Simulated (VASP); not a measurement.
How long does HSE06 take for Ga2Al4P6?

The system is an interface cell of composition Ga2Al4P6. A run at the HSE06 level (12 atoms, 4×4×1 k mesh) finished in 17 min in VASP, with 1 MPI rank on an Intel Xeon.

Cell: 12 atoms, edges of 3.868, 3.868 and 16.343 Å, angles of 90°. Single points with forces and stress, computed with VASP 6.6.1. Settings: plane waves to 400 eV with PAW (Al, Ga_d, P); no spin polarisation.

Method  k mesh  Gap (eV)  Largest force (eV/Å)  Wall time  Hardware                      Notes
PBEsol  6×6×1   1.39      0.015                 1.7 min    1 MPI rank, AMD EPYC (Zen 5)  also fields on a grid
HSE06   4×4×1   2.20      0.090                 17 min     1 MPI rank, Intel Xeon        PRECFOCK = Fast

No cost ratio is given, since the runs differ in hardware and settings. The time of HSE06 includes a first step with PBE, which took 51 s.

Each step of the HSE06 run was launched with:
    mpirun -np 1 vasp_std > vasp.out

Each time is the wall time of a single run on a host shared with other jobs, which makes it rough. Gaps lie between the cell's highest filled and lowest empty level on the k mesh. Results belong to these settings; their convergence is not shown here.
